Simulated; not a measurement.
# How long does CCSD(T) take for C4H7F?

C4H7F (SMILES C[C](C)[CH+]F) has 12 atoms, and is taken here with a charge of +1 and with spin multiplicity 2. A run at the CCSD(T)/def2-SVP level (105 basis functions) finished in 40 s, on 2 threads of an Intel Xeon at 2.7 GHz.

Neighbour distances: C–F 1.29 Å, C–C 1.42 to 1.48 Å, C–H 1.09 to 1.11 Å. Single points, run with an electronic-structure code. Settings: unrestricted. Each run used 2 threads of an Intel Xeon at 2.7 GHz.
- MP2 (def2-TZVPP, 253 functions; 5 frozen orbitals): 9.0 s; energy −255.65121 hartree, correlation energy −0.86969 hartree
- CCSD(T) (def2-SVP, 105 functions; 5 frozen orbitals): 40 s; energy −255.25462 hartree, correlation energy −0.77310 hartree

No ratio is drawn from the two times, since the runs differ in settings.

Another geometry was used too. Neighbour distances: C–F 1.30 Å, C–C 1.39 to 1.46 Å, C–H 1.09 to 1.10 Å. Single point, computed with an electronic-structure code. Settings: def2-SVP (105 functions); unrestricted; no search from other starts. r²SCAN-D4 took 2.5 s on 2 threads of an Intel Xeon at 2.7 GHz. Result: energy −255.80706 hartree.

The CCSD(T)/def2-SVP run was launched with `dft run input.yaml --threads 2 --pin off --max-ram 4350MiB --events-out events.jsonl --progress --plain --runs-dir runs`.

Each time is the wall time of a single run on a host shared with other jobs, which makes it rough. The program was a development build of December 2026, and later builds may differ in speed. Unless noted, its times include a search for a lower state from other starts. The results hold for the settings shown, and need not be converged.
